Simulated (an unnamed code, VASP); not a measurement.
# The cost of calculations on Ga4SbP3

The system is a crystal of composition Ga4SbP3. A run at the HSE06 level (8 atoms, 6×6×2 k mesh) finished in 3.9 min in the unnamed code, on 4 threads of an Arm Neoverse V2.

Cell: 8 atoms, space group P3m1, edges of 3.963, 3.963 and 13.092 Å, angles of 90°, 90° and 120°, 22.26 Å³ per atom. Single points with forces, stress and bands on a path, computed with the unnamed code. Settings: no spin polarisation. Hardware for each run: 4 threads of an Arm Neoverse V2.

| Method | Basis | k mesh | Gap (eV) | Pressure (GPa) | Largest force (eV/Å) | Wall time | Notes |
| --- | --- | --- | --- | --- | --- | --- | --- |
| PBE | PAW, 420 eV | 12×12×2 | none | 2.2 | 0.081 | 22 s |  |
| r²SCAN | PAW, 500 eV | 12×12×2 | none | −0.1 | 0.068 | 23 s |  |
| HSE06 | PAW, 420 eV | 6×6×2 | 0.20 | 0.4 | 0.139 | 3.9 min | also fields on a grid |

No ratio to PBE is drawn for r²SCAN or HSE06, since the runs differ in settings.

Starting cell: 8 atoms, space group P3m1, edges of 4.003, 4.003 and 13.245 Å, angles of 90°, 90° and 120°, 22.98 Å³ per atom. Relaxation of cell and atoms, run with VASP 6.6.1. Settings: plane waves to 600 eV with PAW (Ga_d, P, Sb); a 6×6×2 k mesh; no spin polarisation; r²SCAN. Result: relaxed volume 22.25 Å³/atom, no gap.

The HSE06 run was launched with `dft run input.yaml --threads 4 --pin off --max-ram 6451MiB --backend cpu --events-out ev --progress --plain --runs-dir out`.

Times are wall-clock times, each measured once on a host shared with other jobs, which makes it rough. The unnamed code was a development build of December 2026, and later builds may differ in speed. Gaps are read on the k mesh, which can miss the band edges. The results hold for the settings shown, and need not be converged.
